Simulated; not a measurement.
# What HF and r²SCAN cost for CAlOSi

CAlOSi (SMILES O1[c]2[Al+][si]21) has 4 atoms, and is taken here with a charge of +1 and with spin multiplicity 1. A run at the r²SCAN-D4/def2-SVP level (64 basis functions) finished in 2.1 s, on 1 thread of an AMD EPYC 7R43 (Zen 3). Every run below took under ten seconds.

Neighbour distances include: Al–Si 2.55 Å, Si–O 1.80 Å, Si–C 1.99 Å, Al–C 2.01 Å. Single points, computed with an electronic-structure code. Hardware for each run: 1 thread of an AMD EPYC 7R43 (Zen 3).

| Method | Basis | Energy (hartree) | Wall time | Notes |
| --- | --- | --- | --- | --- |
| r²SCAN-D4 | def2-SVP (64 functions) | −644.47905 | 2.1 s | no search from other starts |
| HF | STO-3G (28 functions) | −635.57439 | 0.27 s |  |

No ratio is drawn from the two times, since the runs differ in settings.

The r²SCAN-D4/def2-SVP run was launched with `dft run input.yaml --threads 1 --pin off --max-ram 2610MiB --events-out events.jsonl --progress --plain --runs-dir runs`.

Each time is the wall time of a single run on a host shared with other jobs, which makes it rough. The program was a development build of December 2026, and later builds may differ in speed. Unless noted, its times include a search for a lower state from other starts. The results hold for the settings shown, and need not be converged.
